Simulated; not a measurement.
# Timings for SrZn3Te4: PBE and r²SCAN

The system is a crystal of composition SrZn3Te4. A run at the r²SCAN level (8 atoms, 4×4×4 k mesh) needed 13 s, on 2 threads of an Arm Neoverse V1. Every run below took under a minute.

Cell: 8 atoms, space group Pm-3m, edges of 6.076 Å, angles of 90°, 28.04 Å³ per atom. Single points with forces and stress, computed with an electronic-structure code. Settings: a 4×4×4 k mesh; no spin polarisation. Each run used 2 threads of an Arm Neoverse V1.

| Method | Basis | Gap (eV) | Pressure (GPa) | Wall time | Notes |
| --- | --- | --- | --- | --- | --- |
| PBE | PAW, 420 eV | none | 0.9 | 8.3 s | also bands on a path |
| r²SCAN | PAW, 500 eV | none | 0.0 | 13 s |  |

No cost ratio is given, since the runs differ in settings.

The r²SCAN run was launched with `dft run input.yaml --threads 2 --pin off --max-ram 3686MiB --backend cpu --events-out ev --progress --plain --runs-dir out`.

Times are wall-clock times, each measured once on a shared host, where other jobs can slow it. The times of the program are those of a development build of December 2026. Results belong to these settings; their convergence is not shown here.
